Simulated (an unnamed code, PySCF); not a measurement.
The cost of calculations on C2H10F2Si3

C2H10F2Si3 (SMILES F[SiH2]C(F)([SiH3])C[SiH3]) has 17 atoms, and is taken here as neutral and with spin multiplicity 1. A run at the CCSD(T)/def2-SVP level (160 basis functions) finished in 56 s in the unnamed code, on 4 threads of an Arm Neoverse V1.

Neighbour distances include: Si–F 1.65 Å, Si–C 1.91 to 1.92 Å, C–F 1.45 Å, C–C 1.53 Å. Single points, run with the unnamed code. Each one ran with 4 threads of an Arm Neoverse V1.

Method   Basis                       Energy (hartree)  Correlation energy (hartree)  Wall time  Notes
MP2      def2-TZVPP (390 functions)  −1148.64389       −1.22168                      18 s       19 frozen orbitals
CCSD(T)  def2-SVP (160 functions)    −1147.83394       −1.06279                      56 s       19 frozen orbitals

No ratio is drawn from the two times, since the runs differ in settings.

Another geometry was used too. Neighbour distances include: Si–F 1.61 Å, Si–C 1.91 to 1.93 Å, C–F 1.43 Å, C–C 1.53 Å. NMR calculation with field gradients, computed with PySCF 2.14.0 (with in-house routines). Settings: pcSseg-1 (190 functions); density fitting; PBE0. Result: mean C shielding 132.1 ppm, mean H shielding 27.89 ppm, HOMO–LUMO gap 7.46 eV.

Neighbour distances include: Si–F 1.61 Å, Si–C 1.91 to 1.93 Å, C–F 1.43 Å, C–C 1.53 Å. Single point, computed with the unnamed code. Settings: def2-SVP (160 functions); no search from other starts. r²SCAN-D4 took 3.3 s on 4 threads of an Arm Neoverse V1. Result: energy −1149.71607 hartree.

The CCSD(T)/def2-SVP run was launched with:
    dft run input.yaml --threads 4 --pin off --max-ram 7830MiB --events-out events.jsonl --progress --plain --runs-dir runs

Times are wall-clock times, each measured once on a shared host, where other jobs can slow it. The times of the unnamed code are those of a development build of December 2026. Unless noted, its times include a search for a lower state from other starts. The results hold for the settings shown, and need not be converged.
